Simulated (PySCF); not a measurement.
# C5H6FP: results and run times by method

C5H6FP (SMILES C=CCP1C=C1F) has 13 atoms, and is taken here as neutral and with spin multiplicity 1. An NMR calculation at the PBE0/pcSseg-1 level (156 basis functions) finished in 15 s in PySCF, on 1 thread of an Arm Neoverse V2. Every run below took under a minute.

Neighbour distances: C–P 1.82 to 1.90 Å, C–F 1.32 Å, C–C 1.31 to 1.48 Å, C–H 1.07 to 1.09 Å. NMR calculations with field gradients, run with PySCF 2.14.0 (with in-house routines). Settings: density fitting. Each one ran with 1 thread of an Arm Neoverse V2.

| Method | Basis | Mean C shielding (ppm) | Mean H shielding (ppm) | HOMO–LUMO gap (eV) | Wall time |
| --- | --- | --- | --- | --- | --- |
| PBE0 | pcSseg-1 (156 functions) | 71.3 | 27.34 | 6.41 | 15 s |
| WP04 | Sadlej pVTZ (230 functions) | 78.3 | 28.01 | 5.40 | 34 s |

No ratio is drawn from the two times, since the runs differ in settings.

Times are wall-clock times, each measured once on a host shared with other jobs, which makes it rough. The results hold for the settings shown, and need not be converged.
